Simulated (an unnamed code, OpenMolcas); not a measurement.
# How long does CCSD(T) take for BH2S?

BH2S has 4 atoms, and is taken here with a charge of +1 and with spin multiplicity 1. A run at the CCSD(T)/def2-QZVPP level (187 basis functions) took 17 s in the unnamed code, on 1 thread of an Arm Neoverse V2.

Neighbour distances: B–S 1.74 Å, S–H 1.35 Å, B–H 1.19 Å. Single points, computed with the unnamed code.

| Method | Basis | Energy (hartree) | Correlation energy (hartree) | HOMO–LUMO gap (eV) | Wall time | Hardware | Notes |
| --- | --- | --- | --- | --- | --- | --- | --- |
| PBE | cc-pVDZ (42 functions) | −423.65666 | – | 2.81 | 0.30 s | 1 thread, AMD EPYC 7R13 (Zen 3) |  |
| r²SCAN | cc-pVDZ (42 functions) | −423.82510 | – | – | 0.73 s | 1 thread, AMD EPYC 7R13 (Zen 3) |  |
| HF | cc-pVDZ (42 functions) | −423.03870 | – | – | 0.31 s | 1 thread, AMD EPYC 7R13 (Zen 3) | unrestricted |
| B3LYP | cc-pVDZ (42 functions) | −423.89484 | – | – | 0.46 s | 1 thread, AMD EPYC 7R13 (Zen 3) |  |
| PBE0 | cc-pVDZ (42 functions) | −423.69409 | – | 4.92 | 0.43 s | 1 thread, AMD EPYC 7R13 (Zen 3) |  |
| ωB97M-V | cc-pVDZ (42 functions) | −423.83388 | – | 9.25 | 1.4 s | 1 thread, AMD EPYC 7R13 (Zen 3) |  |
| B2PLYP | cc-pVDZ (42 functions) | −423.70490 | – | – | 0.61 s | 1 thread, AMD EPYC 7R13 (Zen 3) | 6 frozen orbitals |
| RPA@PBE | cc-pVDZ (42 functions) | −423.38716 | −0.36753 | – | 0.55 s | 1 thread, AMD EPYC 7R13 (Zen 3) | 6 frozen orbitals |
| CCSD(T) | cc-pVDZ (42 functions) | −423.27615 | −0.23746 | – | 0.43 s | 1 thread, AMD EPYC 7R13 (Zen 3) | 6 frozen orbitals |
| CCSD(T) | def2-QZVPP (187 functions) | −423.38058 | −0.31185 | – | 17 s | 1 thread, Arm Neoverse V2 | 6 frozen orbitals |
| BCCD(T) | cc-pVDZ (42 functions) | −423.27614 | −0.23744 | – | 0.46 s | 1 thread, AMD EPYC 7R13 (Zen 3) | 6 frozen orbitals |
| CCSDT(Q) | cc-pVDZ (42 functions) | −423.27794 | −0.23924 | – | 3.2 s | 1 thread, AMD EPYC 7R13 (Zen 3) | 6 frozen orbitals |
| CCSDTQ | cc-pVDZ (42 functions) | −423.27782 | −0.23912 | – | 7.5 s | 1 × NVIDIA H100 + 2 threads, AMD EPYC 7R13 (Zen 3) | 6 frozen orbitals |

At the same numerical settings on the same kind of machine, CCSDT(Q)/cc-pVDZ took about 2.2 times as long as ωB97M-V/cc-pVDZ. No ratio to ωB97M-V/cc-pVDZ is drawn for the other higher levels, because of different hardware or settings or a very short run. CCSDTQ/cc-pVDZ lies 1.67 millihartree below CCSD(T)/cc-pVDZ.

Another geometry was used too. Neighbour distances: B–S 1.72 Å, S–H 1.36 Å, B–H 1.16 Å. Single points, computed with OpenMolcas 26.06. Settings: STO-3G (16 functions). Hardware for each run: 1 thread of an Arm Neoverse V2.

| Method | Energy (hartree) | Correlation energy (hartree) | HOMO–LUMO gap (eV) | Notes |
| --- | --- | --- | --- | --- |
| PBE | −418.96224 | – | 2.59 |  |
| r²SCAN | −419.15556 | – | 3.24 |  |
| HF | −418.40515 | – | 11.79 |  |
| PBE0 | −419.02171 | – | 4.87 |  |
| B2PLYP | −418.99140 | – | – | 6 frozen orbitals |
| MP2 | −418.48213 | −0.07698 | – | 6 frozen orbitals |
| CISD | −418.50110 | −0.09595 | – | 6 frozen orbitals |
| CCSD(T) | −418.50972 | −0.10457 | – | 6 frozen orbitals |

MP2 gives 74 % of the correlation energy of CCSD(T).

The CCSD(T)/def2-QZVPP run was launched with `dft run in.yaml --threads 1 --pin off --events-out ev --progress --plain --max-ram 2393MiB`.

Times are wall-clock times, each measured once on a shared host, where other jobs can slow it. Other jobs may have used the GPU too. The unnamed code was a development build of December 2026, and later builds may differ in speed. Unless noted, its times include a search for a lower state from other starts. The results hold for the settings shown, and need not be converged.
